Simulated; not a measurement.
# Timings for C3H4FLi: r²SCAN, CCSD(T) and more

C3H4FLi has 9 atoms, and is taken here as neutral and with spin multiplicity 1. A run at the CCSD(T)/def2-TZVP level (162 basis functions) took 61 s, on 2 threads of an Intel Xeon at 2.5 GHz (Skylake/Cascade Lake). Every run below took under five minutes.

Neighbour distances: C–C 1.22 to 1.46 Å, Li–F 1.57 Å, Li–C 2.34 to 2.35 Å, C–H 1.08 to 1.11 Å. Single points, computed with an electronic-structure code. Each one ran with 2 threads of an Intel Xeon at 2.5 GHz (Skylake/Cascade Lake).
- PBE0 (def2-TZVPD, 204 functions; also forces): 11 s; energy −223.92157 hartree, HOMO–LUMO gap 7.18 eV, dipole 4.79 D
- CCSD(T) (def2-TZVP, 162 functions; 4 frozen orbitals): 61 s; energy −223.74665 hartree, correlation energy −0.83568 hartree

No ratio is drawn from the two times, since the runs differ in settings.

Another geometry was used too. Neighbour distances: C–C 1.20 to 1.44 Å, Li–F 1.53 Å, Li–C 2.23 to 2.38 Å, C–H 1.05 to 1.09 Å. Single point, computed with an electronic-structure code. Settings: def2-SVP (85 functions); no search from other starts. r²SCAN-D4 took 2.7 s on 2 threads of an Intel Xeon at 2.5 GHz (Skylake/Cascade Lake). Result: energy −223.78453 hartree.

The CCSD(T)/def2-TZVP run was launched with `dft run input.yaml --threads 2 --pin off --max-ram 4350MiB --events-out events.jsonl --progress --plain --runs-dir runs`.

Times are wall-clock times, each measured once on a host shared with other jobs, which makes it rough. The times of the program are those of a development build of December 2026. Unless noted, its times include a search for a lower state from other starts. Results belong to these settings; their convergence is not shown here.
